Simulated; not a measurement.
# The cost of calculations on SiHSeO2F

SiHSeO2F (SMILES O[Si]1(F)O[Se]1) has 6 atoms, and is taken here as neutral and with spin multiplicity 3, which need not be its ground state. A run at the PBE0/def2-TZVPD level (229 basis functions) took 26 s, on 1 thread of an Arm Neoverse V2. Every run below took under a minute.

Neighbour distances include: Si–Se 2.20 Å, Se–O 1.99 Å, Si–F 1.60 Å, Si–O 1.63 to 1.64 Å. Single point, run with an electronic-structure code. Settings: def2-TZVPD (229 functions); unrestricted. PBE0 took 26 s on 1 thread of an Arm Neoverse V2. Result: energy −2941.48140 hartree.

Another geometry was used too. Neighbour distances include: Si–Se 2.22 Å, Se–O 2.01 Å, Si–F 1.58 Å, Si–O 1.59 to 1.60 Å. Single point, run with an electronic-structure code. Settings: def2-SVP (97 functions); unrestricted; no search from other starts. r²SCAN-D4 took 5.7 s on 1 thread of an Arm Neoverse V2. Result: energy −2941.26789 hartree.

The PBE0/def2-TZVPD run was launched with `dft run input.yaml --threads 1 --pin off --max-ram 2610MiB --events-out events.jsonl --progress --plain --runs-dir runs`.

Times are wall-clock times, each measured once on a shared host, where other jobs can slow it. The times of the program are those of a development build of December 2026. Unless noted, its times include a search for a lower state from other starts. Results belong to these settings; their convergence is not shown here.
